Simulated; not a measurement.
Timings for C3H3F2Li: r²SCAN and PBE0

C3H3F2Li has 9 atoms, and is taken here as neutral and with spin multiplicity 3, which need not be its ground state. A run at the PBE0/def2-TZVPD level (235 basis functions) took 57 s, on 2 threads of an Arm Neoverse V1. Every run below took under a minute.

Neighbour distances: C–F 1.48 Å, C–C 1.22 to 1.45 Å, Li–F 1.59 to 1.87 Å, C–H 1.08 to 1.12 Å. Single point, run with an electronic-structure code. Settings: def2-TZVPD (235 functions); unrestricted. PBE0 took 57 s on 2 threads of an Arm Neoverse V1. Result: energy −322.92483 hartree.

Another geometry was used too. Neighbour distances: C–F 1.40 Å, C–C 1.20 to 1.44 Å, Li–F 1.55 to 1.92 Å, C–H 1.05 to 1.09 Å. Single point, run with an electronic-structure code. Settings: def2-SVP (94 functions); unrestricted; no search from other starts. r²SCAN-D4 took 5.1 s on 2 threads of an Arm Neoverse V1. Result: energy −322.71352 hartree.

The PBE0/def2-TZVPD run was launched with:
    dft run input.yaml --threads 2 --pin off --max-ram 4350MiB --events-out events.jsonl --progress --plain --runs-dir runs

Times are wall-clock times, each measured once on a host shared with other jobs, which makes it rough. The times of the program are those of a development build of December 2026. Unless noted, its times include a search for a lower state from other starts. The results hold for the settings shown, and need not be converged.
